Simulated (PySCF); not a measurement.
# What LDA and PBE0 cost for C3H6Cl

C3H6Cl (SMILES CC[CH-]Cl) has 10 atoms, and is taken here with a charge of −1 and with spin multiplicity 1. A run at the PBE0-D3(BJ)/ma-def2-TZVP level (182 basis functions) finished in 7.6 s in PySCF, on 1 thread of an Arm Neoverse V1. Every run below took under a minute.

Neighbour distances: C–Cl 1.93 Å, C–C 1.51 to 1.53 Å, C–H 1.10 to 1.12 Å. Single points, computed with PySCF 2.14.0 (with in-house routines). Settings: ma-def2-TZVP (182 functions); density fitting. Each run used 1 thread of an Arm Neoverse V1.

| Method | Energy (hartree) | HOMO–LUMO gap (eV) | Wall time |
| --- | --- | --- | --- |
| LDA | −575.55342 | 1.63 | 12 s |
| TPSS-D3(BJ) | −578.20582 | 1.63 | 26 s |
| PBE0-D3(BJ) | −577.85604 | 2.93 | 7.6 s |

On like hardware and at like settings, PBE0-D3(BJ) took about 0.65 times as long as LDA. A ratio under one can come from fewer iterations or a quieter host. No ratio to LDA is drawn for TPSS-D3(BJ), since the runs differ in settings. The highest filled level lies above zero in at least one run, where the extra charge is then held only by the finite basis.

Times are wall-clock times, each measured once on a host shared with other jobs, which makes it rough. The results hold for the settings shown, and need not be converged.
